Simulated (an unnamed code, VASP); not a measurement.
# The cost of calculations on Bi

The system is a crystal of composition Bi. A run at the r²SCAN level (8 atoms, 4×4×4 k mesh) finished in 17 min in VASP, with 1 MPI rank on an Intel Xeon.

Cell: 8 atoms, space group Cmce, edges of 6.502, 6.502 and 6.904 Å, angles of 90°, 90° and 63.1°, 32.55 Å³ per atom. Single points with forces and stress, computed with VASP 6.6.1. Settings: plane waves to 520 eV with PAW (Bi_d); a 4×4×4 k mesh; no spin polarisation.
- PBE: 6.0 min with 1 MPI rank on an AMD EPYC 9R45 (Zen 5); no gap, pressure 0.1 GPa, largest force 0.027 eV/Å
- PBEsol (also fields on a grid): 5.8 min with 1 MPI rank on an AMD EPYC 9R45 (Zen 5); no gap, pressure −2.6 GPa, largest force 0.066 eV/Å
- r²SCAN (also fields on a grid): 17 min with 1 MPI rank on an Intel Xeon; no gap, pressure −0.7 GPa, largest force 0.159 eV/Å

No ratio to PBE is drawn for r²SCAN, since the runs differ in hardware and settings. The time of r²SCAN includes a first step with PBE, which took 3.8 min.

Starting cell: 4 atoms, space group Cmce, edges of 6.864, 6.864 and 4.950 Å, angles of 90°, 90° and 141.1°, 36.58 Å³ per atom. Relaxation of cell and atoms, computed with the unnamed code. Settings: plane waves to 500 eV with PAW; an 8×8×8 k mesh; no spin polarisation; r²SCAN. Result: relaxed volume 36.88 Å³/atom, no gap.

Each step of the r²SCAN (VASP) run was launched with `mpirun -np 1 vasp_std > vasp.out`.

Each time is the wall time of a single run on a host shared with other jobs, which makes it rough. The results hold for the settings shown, and need not be converged.
